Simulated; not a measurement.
# C2H3KTe at 2 levels of theory: results, times and hardware

C2H3KTe has 7 atoms, and is taken here as neutral and with spin multiplicity 1. A run at the r²SCAN-D4/def2-SVP level (93 basis functions) took 2.4 s, on 2 threads of an Arm Neoverse V1. Every run below took under ten seconds.

Neighbour distances include: K–Te 3.29 Å, C–Te 2.18 to 2.30 Å, K–C 2.66 to 3.39 Å, C–C 1.44 Å. Single points, run with an electronic-structure code. Each run used 2 threads of an Arm Neoverse V1.

| Method | Basis | Energy (hartree) | Wall time | Notes |
| --- | --- | --- | --- | --- |
| r²SCAN-D4 | def2-SVP (93 functions) | −945.80418 | 2.4 s | no search from other starts; core potential |
| HF | STO-3G (53 functions) | −7216.72148 | 0.42 s |  |

No cost ratio is given, since the runs differ in settings.

The r²SCAN-D4/def2-SVP run was launched with `dft run input.yaml --threads 2 --pin off --max-ram 4350MiB --events-out events.jsonl --progress --plain --runs-dir runs`.

Times are wall-clock times, each measured once on a host shared with other jobs, which makes it rough. The times of the program are those of a development build of December 2026. Unless noted, its times include a search for a lower state from other starts. The results hold for the settings shown, and need not be converged.
